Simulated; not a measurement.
# The cost of calculations on CH5BSi

CH5BSi has 8 atoms, and is taken here with a charge of +1 and with spin multiplicity 2. A run at the r²SCAN-D4/def2-SVP level (71 basis functions) finished in 1.8 s, on 1 thread of an Intel Xeon 6975P-C (Granite Rapids). Every run below took under ten seconds.

Neighbour distances include: Si–C 1.84 Å, B–C 1.40 Å, Si–H 1.46 Å, C–H 1.09 Å. No bond of normal length joins CH3BSi, H and H, which come within 0.86 Å. Single points, computed with an electronic-structure code. Settings: unrestricted. Each one ran with 1 thread of an Intel Xeon 6975P-C (Granite Rapids).

| Method | Basis | Energy (hartree) | Wall time | Notes |
| --- | --- | --- | --- | --- |
| r²SCAN-D4 | def2-SVP (71 functions) | −354.79461 | 1.8 s | no search from other starts |
| HF | STO-3G (24 functions) | −349.90353 | 0.18 s |  |

No cost ratio is given, since the runs differ in settings.

The r²SCAN-D4/def2-SVP run was launched with `dft run input.yaml --threads 1 --pin off --max-ram 2610MiB --events-out events.jsonl --progress --plain --runs-dir runs`.

Each time is the wall time of a single run on a host shared with other jobs, which makes it rough. The program was a development build of December 2026, and later builds may differ in speed. Unless noted, its times include a search for a lower state from other starts. Results belong to these settings; their convergence is not shown here.
